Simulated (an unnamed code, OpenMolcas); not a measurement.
# CH5FGeO: results and run times by method

CH5FGeO has 9 atoms, and is taken here with a charge of +1 and with spin multiplicity 2. A run at the CCSD(T)/cc-pVDZ level (94 basis functions) finished in 2.6 min in the unnamed code, on 1 thread of an Intel Xeon 6975P-C (Granite Rapids).

Neighbour distances include: Ge–F 1.74 Å, Ge–O 1.77 Å, Ge–C 1.92 Å, Ge–H 1.54 Å. Single points, run with the unnamed code. Settings: cc-pVDZ (94 functions); unrestricted. Each run used 1 thread of an Intel Xeon 6975P-C (Granite Rapids).

| Method | Energy (hartree) | Correlation energy (hartree) | Wall time | Notes |
| --- | --- | --- | --- | --- |
| PBE | −2292.28441 | – | 12 s |  |
| SVWN5 | −2288.11353 | – | 7.2 s |  |
| r²SCAN | −2292.71623 | – | 25 s |  |
| HF | −2290.11328 | – | 16 s |  |
| B3LYP | −2292.86606 | – | 16 s |  |
| PBE0 | −2292.33220 | – | 14 s |  |
| ωB97M-V | −2292.61609 | – | 1.9 min |  |
| PBE-QIDH | −2291.85857 | – | 22 s | 12 frozen orbitals |
| MP2 | −2290.70072 | −0.58744 | 17 s | 12 frozen orbitals |
| RPA@PBE | −2291.05667 | −1.04683 | 19 s | 12 frozen orbitals |
| CCSD(T) | −2290.76412 | −0.65084 | 2.6 min | 12 frozen orbitals |

No ratio to PBE is drawn for the higher levels, because of different settings or searches for a lower state. MP2 gives 90 % of the correlation energy of CCSD(T). The T1 diagnostic reaches 0.056, so coupled cluster is less dependable here than usual.

The geometry is the same as above. Single points, computed with OpenMolcas 26.06. Settings: cc-pVDZ (94 functions); unrestricted. Each one ran with 1 thread of an Intel Xeon Platinum 8259CL (Cascade Lake).

| Method | Energy (hartree) |
| --- | --- |
| PBE | −2292.28440 |
| r²SCAN | −2292.71612 |
| HF | −2290.08333 |
| B3LYP | −2292.86605 |

The CCSD(T) run was launched with `dft run molecule.yaml --threads 1 --pin off --max-ram 3480MiB --events-out events.jsonl --progress --plain --runs-dir runs`.

Times are wall-clock times, each measured once on a shared host, where other jobs can slow it. The unnamed code was a development build of December 2026, and later builds may differ in speed. Unless noted, its times include a search for a lower state from other starts. The results hold for the settings shown, and need not be converged.
